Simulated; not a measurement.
# What MP2 and CCSD(T) cost for CH6BFMgSi

CH6BFMgSi has 11 atoms, and is taken here as neutral and with spin multiplicity 1. A run at the CCSD(T)/def2-SVP level (108 basis functions) needed 13 s, on 2 threads of an Arm Neoverse V1. Every run below took under a minute.

Neighbour distances include: Mg–Si 2.90 Å, Mg–F 1.77 Å, B–Si 2.04 Å, Mg–C 2.20 Å. Single points, computed with an electronic-structure code. Hardware for each run: 2 threads of an Arm Neoverse V1.
- MP2 (def2-TZVPP, 251 functions; 9 frozen orbitals): 6.0 s; energy −655.02365 hartree, correlation energy −0.87074 hartree
- CCSD(T) (def2-SVP, 108 functions; 9 frozen orbitals): 13 s; energy −654.41683 hartree, correlation energy −0.63569 hartree

No ratio is drawn from the two times, since the runs differ in settings.

The CCSD(T)/def2-SVP run was launched with `dft run input.yaml --threads 2 --pin off --max-ram 4350MiB --events-out events.jsonl --progress --plain --runs-dir runs`.

Each time is the wall time of a single run on a host shared with other jobs, which makes it rough. The times of the program are those of a development build of December 2026. Unless noted, its times include a search for a lower state from other starts. The results hold for the settings shown, and need not be converged.
